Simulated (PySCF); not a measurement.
# How long does M06-2X take for CH2Br3Si?

CH2Br3Si (SMILES [SiH2]C(Br)(Br)Br) has 7 atoms, and is taken here as neutral and with spin multiplicity 2. A run at the M06-2X/def2-TZVP level (224 basis functions) needed 48 s in PySCF, on 1 thread of an Arm Neoverse V2. Every run below took under a minute.

Neighbour distances: C–Br 1.94 to 1.95 Å, Si–C 1.92 Å, Si–H 1.49 Å. Single points, run with PySCF 2.14.0 (with in-house routines). Settings: unrestricted; density fitting. Each one ran with 1 thread of an Arm Neoverse V2.
- M06-L (def2-SVPD, 183 functions): 31 s; energy −8049.86235 hartree, dipole 1.02 D
- HF (cc-pVDZ, 123 functions): 5.3 s; energy −8045.04963 hartree, dipole 1.39 D
- M06-2X (def2-TZVP, 224 functions): 48 s; energy −8051.29936 hartree, dipole 1.24 D

No ratio to M06-L/def2-SVPD is drawn for M06-2X/def2-TZVP, since the runs differ in settings.

Times are wall-clock times, each measured once on a shared host, where other jobs can slow it. Results belong to these settings; their convergence is not shown here.
